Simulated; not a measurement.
The cost of calculations on C3H7FSSi

C3H7FSSi (SMILES CC(=S)C[SiH2]F) has 13 atoms, and is taken here as neutral and with spin multiplicity 1. A run at the CCSD(T)/def2-SVP level (127 basis functions) took 26 s, on 2 threads of an Intel Xeon at 2.7 GHz.

Neighbour distances include: Si–F 1.63 Å, C–S 1.64 Å, Si–C 1.89 Å, C–C 1.50 Å. Single points, run with an electronic-structure code. Each one ran with 2 threads of an Intel Xeon at 2.7 GHz.

Method   Basis                       Energy (hartree)  Correlation energy (hartree)  Wall time  Notes
MP2      def2-TZVPP (306 functions)  −904.79835        −1.05028                      21 s       14 frozen orbitals
CCSD(T)  def2-SVP (127 functions)    −904.16165        −0.91671                      26 s       14 frozen orbitals

No ratio is drawn from the two times, since the runs differ in settings.

Another geometry was used too. Neighbour distances include: Si–F 1.61 Å, C–S 1.63 Å, Si–C 1.92 Å, C–C 1.47 to 1.49 Å. Single point, run with an electronic-structure code. Settings: def2-SVP (127 functions); no search from other starts. r²SCAN-D4 took 2.9 s on 2 threads of an Intel Xeon at 2.7 GHz. Result: energy −905.55452 hartree.

The CCSD(T)/def2-SVP run was launched with:
    dft run input.yaml --threads 2 --pin off --max-ram 4350MiB --events-out events.jsonl --progress --plain --runs-dir runs

Times are wall-clock times, each measured once on a shared host, where other jobs can slow it. The program was a development build of December 2026, and later builds may differ in speed. Unless noted, its times include a search for a lower state from other starts. Results belong to these settings; their convergence is not shown here.
